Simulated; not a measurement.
# What PBE and full CI cost for CHP

CHP has 3 atoms, and is taken here with a charge of +1 and with spin multiplicity 2. A run at the full CI/6-31G level (24 basis functions) needed 2.5 min, on 1 thread of an Arm Neoverse V2. Every run below took under five minutes.

Neighbour distances: C–P 1.60 Å, P–H 1.42 Å. Single points, computed with an electronic-structure code.

| Method | Basis | Energy (hartree) | Correlation energy (hartree) | Wall time | Hardware | Notes |
| --- | --- | --- | --- | --- | --- | --- |
| BLYP | 6-31G (24 functions) | −379.41743 | – | 1.8 s | 1 thread, Arm Neoverse V2 | unrestricted |
| PBE | 6-31G (24 functions) | −379.21574 | – | 1.3 s | 1 thread, Arm Neoverse V2 | unrestricted |
| r²SCAN | 6-31G (24 functions) | −379.37236 | – | 3.6 s | 1 thread, Arm Neoverse V2 | unrestricted |
| HF | 6-31G (24 functions) | −378.61124 | – | 0.39 s | 1 thread, Arm Neoverse V2 | unrestricted |
| B3LYP | 6-31G (24 functions) | −379.43116 | – | 1.7 s | 1 thread, Arm Neoverse V2 | unrestricted |
| PBE0 | 6-31G (24 functions) | −379.23373 | – | 1.6 s | 1 thread, Arm Neoverse V2 | unrestricted |
| ωB97M-V | 6-31G (24 functions) | −379.36773 | – | 5.0 s | 1 thread, Arm Neoverse V2 | unrestricted |
| B2PLYP | 6-31G (24 functions) | −379.21441 | – | 2.9 s | 1 thread, Arm Neoverse V2 | 6 frozen orbitals; unrestricted |
| MP2 | 6-31G (24 functions) | −378.66775 | −0.10990 | 0.12 s | 1 thread, Arm Neoverse V2 | no frozen orbitals; unrestricted; no search from other starts |
| RPA@PBE | 6-31G (24 functions) | −378.79871 | −0.25259 | 2.0 s | 1 thread, Arm Neoverse V2 | 6 frozen orbitals; unrestricted |
| CCSD(T) | 6-31G (24 functions) | −378.74937 | −0.20549 | 1.2 s | 1 thread, Arm Neoverse V2 | 6 frozen orbitals; restricted open-shell |
| CCSD(T) | cc-pVDZ (37 functions) | −378.89717 | −0.27838 | 3.1 s | 1 thread, AMD EPYC 7R13 (Zen 3) | 6 frozen orbitals; restricted open-shell |
| BCCD(T) | 6-31G (24 functions) | −378.75300 | −0.14175 | 4.8 s | 1 thread, Arm Neoverse V2 | no frozen orbitals; unrestricted |
| CCSDT(Q) | 6-31G (24 functions) | −378.75158 | −0.20770 | 4.2 s | 1 thread, Arm Neoverse V2 | 6 frozen orbitals; restricted open-shell |
| CCSDTQ | 6-31G (24 functions) | −378.75115 | −0.20726 | 37 s | 1 thread, Arm Neoverse V2 | 6 frozen orbitals; restricted open-shell |
| CCSDTQ | cc-pVDZ (37 functions) | −378.90008 | −0.28129 | 37 s | 1 × NVIDIA H100 + 2 threads, AMD EPYC 7R13 (Zen 3) | 6 frozen orbitals; restricted open-shell |
| full CI | 6-31G (24 functions) | −378.75141 | – | 2.5 min | 1 thread, Arm Neoverse V2 | 6 frozen orbitals; restricted open-shell |

No ratio to PBE/6-31G is drawn for the higher levels, because of different hardware or settings or searches for a lower state. ⟨S²⟩ of the unrestricted determinant reaches 1.99, against 0.75 for a pure spin state. CCSDTQ/cc-pVDZ lies 2.91 millihartree below CCSD(T)/cc-pVDZ. The T1 diagnostic reaches 0.097, so coupled cluster is less dependable here than usual.

The full CI/6-31G run was launched with `dft run in.yaml --threads 1 --pin off --events-out ev --progress --plain --max-ram 2393MiB`.

Each time is the wall time of a single run on a shared host, where other jobs can slow it. Other jobs may have used the GPU too. The program was a development build of December 2026, and later builds may differ in speed. Unless noted, its times include a search for a lower state from other starts. The results hold for the settings shown, and need not be converged.
